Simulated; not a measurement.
Timings for Ta4: PBE, RPA@PBE and more

Ta4 has 4 atoms, and is taken here with a charge of −1 and with spin multiplicity 4, which need not be its ground state. A run at the RPA@PBE/def2-TZVPD level (172 basis functions) needed 20 s, on 2 threads of an Arm Neoverse V2, building on an earlier run. Every run below took under five minutes.

Neighbour distances: Ta–Ta 2.50 to 2.69 Å. Single points, run with an electronic-structure code. Settings: def2-TZVPD (172 functions); unrestricted; no search from other starts; core potential; started from an earlier run. Each run used 2 threads of an Arm Neoverse V2.

Method        Energy (hartree)  Correlation energy (hartree)  Wall time  Notes
PBE-D4        −228.08363        –                             12 s
B97M-V        −227.87511        –                             2.8 min
r²SCAN-D4     −228.00867        –                             75 s
CAM-B3LYP-D4  −227.58605        –                             50 s
PBE0-D4       −227.83636        –                             44 s
r²SCANh-D4    −227.90843        –                             86 s
B2PLYP        −227.43463        –                             64 s       no frozen orbitals
MP2           −226.66212        −1.43969                      20 s       no frozen orbitals
RPA@PBE       −227.15000        −2.10381                      20 s       no frozen orbitals

No ratio to PBE-D4 is drawn for the higher levels, because of a start from an earlier run. The highest filled level lies above zero in at least one run, where the extra charge is then held only by the finite basis. ⟨S²⟩ of the unrestricted determinant reaches 7.44, against 3.75 for a pure spin state.

The RPA@PBE run was launched with:
    dft run in.yaml --threads 2 --pin off --events-out ev --progress --plain --max-ram 4352MiB

Each time is the wall time of a single run on a host shared with other jobs, which makes it rough. The program was a development build of December 2026, and later builds may differ in speed. The results hold for the settings shown, and need not be converged.
